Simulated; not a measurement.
# The cost of calculations on TiMo

The system is a crystal of composition TiMo. A run at the r²SCAN level (4 atoms, 10×10×10 k mesh) needed 18 s, on 1 thread of an Arm Neoverse V1. Every run below took under five minutes.

Starting cell: 4 atoms, space group I4_1/amd, edges of 4.910 Å, angles of 131.8°, 131.8° and 70.5°, 16.11 Å³ per atom. Relaxation of cell and atoms, run with an electronic-structure code. Settings: plane waves to 420 eV with PAW; a 16×16×16 k mesh; no spin polarisation. PBE took 4.3 min on 1 thread of an Intel Xeon 6975P-C (Granite Rapids). Result: relaxed volume 16.01 Å³/atom, no gap.

Another cell: 4 atoms, space group Fd-3m, edges of 4.491 Å, angles of 60°, 16.02 Å³ per atom. Single point with forces and stress, run with an electronic-structure code. Settings: plane waves to 500 eV with PAW; a 10×10×10 k mesh; no spin polarisation. r²SCAN took 18 s on 1 thread of an Arm Neoverse V1. Result: no gap, pressure −1.4 GPa.

The r²SCAN run was launched with `dft run input.yaml --threads 1 --pin off --max-ram 2560MiB --backend cpu --events-out ev --progress --plain --runs-dir out`.

Times are wall-clock times, each measured once on a host shared with other jobs, which makes it rough. The times of the program are those of a development build of December 2026. The results hold for the settings shown, and need not be converged.
